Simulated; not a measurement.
# Timings for FeNO3: PBE, PBE0 and more

FeNO3 has 5 atoms, and is taken here with a charge of −1 and with spin multiplicity 3, which need not be its ground state. A run at the PBE0-D4/def2-TZVPD level (205 basis functions) took 27 s, on 4 threads of an Arm Neoverse V2. Every run below took under a minute.

Neighbour distances: Fe–O 1.63 Å, Fe–N 1.54 Å. Single points, computed with an electronic-structure code. Settings: def2-TZVPD (205 functions); unrestricted; no search from other starts. Each run used 4 threads of an Arm Neoverse V2.

| Method | Energy (hartree) | Wall time | Notes |
| --- | --- | --- | --- |
| PBE-D4 | −1543.73780 | 15 s | started from an earlier run |
| r²SCAN-D4 | −1544.06082 | 27 s | started from an earlier run |
| PBE0-D4 | −1543.58875 | 27 s |  |

No ratio to PBE-D4 is drawn for r²SCAN-D4 or PBE0-D4, because of different settings or a start from an earlier run. The highest filled level lies above zero in at least one run, where the extra charge is then held only by the finite basis. ⟨S²⟩ of the unrestricted determinant reaches 2.52, against 2.00 for a pure spin state.

The PBE0-D4 run was launched with `dft run in.yaml --threads 4 --pin off --events-out ev --progress --plain --max-ram 3916MiB`.

Times are wall-clock times, each measured once on a host shared with other jobs, which makes it rough. The program was a development build of December 2026, and later builds may differ in speed. The results hold for the settings shown, and need not be converged.
